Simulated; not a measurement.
# The cost of calculations on K2Se

K2Se has 3 atoms, and is taken here as neutral and with spin multiplicity 3, which need not be its ground state. A run at the PBE0-D4/def2-TZVP level (114 basis functions) finished in 33 s, on 4 threads of an Arm Neoverse N1.

Neighbour distances: K–Se 3.09 Å. Single points, computed with an electronic-structure code. Settings: def2-TZVP (114 functions); unrestricted; no search from other starts. Each run used 4 threads of an Arm Neoverse N1.

| Method | Energy (hartree) | Wall time | Notes |
| --- | --- | --- | --- |
| PBE-D4 | −3600.62624 | 13 s | started from an earlier run |
| r²SCAN-D4 | −3601.33654 | 77 s | started from an earlier run |
| PBE0-D4 | −3600.79795 | 33 s |  |

No ratio to PBE-D4 is drawn for r²SCAN-D4 or PBE0-D4, because of different settings or a start from an earlier run.

The PBE0-D4 run was launched with `dft run in.yaml --threads 4 --pin off --events-out ev --progress --plain --max-ram 3916MiB`.

Each time is the wall time of a single run on a shared host, where other jobs can slow it. The times of the program are those of a development build of December 2026. The results hold for the settings shown, and need not be converged.
